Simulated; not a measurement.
# Li3Ni at 2 levels of theory: results, times and hardware

The system is a crystal of composition Li3Ni. A relaxation of cell and atoms at the r²SCAN level (4 atoms, 6×6×4 k mesh) took 20 s, on 1 thread of an Intel Xeon Platinum 8488C (Sapphire Rapids).

Starting cell: 4 atoms, space group P6/mmm, edges of 3.949, 3.949 and 4.168 Å, angles of 90°, 90° and 120°, 14.08 Å³ per atom. Relaxations of cell and atoms, run with an electronic-structure code. Settings: a 6×6×4 k mesh; no spin polarisation. Each one ran with 1 thread of an Intel Xeon Platinum 8488C (Sapphire Rapids).

| Method | Basis | Relaxed volume (Å³/atom) | Gap (eV) | Wall time |
| --- | --- | --- | --- | --- |
| PBE | PAW, 420 eV | 19.98 | none | 15 s |
| r²SCAN | PAW, 500 eV | 19.85 | none | 20 s |

No ratio is drawn from the two times, since the runs differ in settings.

The r²SCAN run was launched with `dft run input.yaml --threads 1 --pin off --max-ram 3072MiB --backend cpu --events-out ev --progress --plain --runs-dir out`.

Each time is the wall time of a single run on a shared host, where other jobs can slow it. The program was a development build of December 2026, and later builds may differ in speed. Results belong to these settings; their convergence is not shown here.
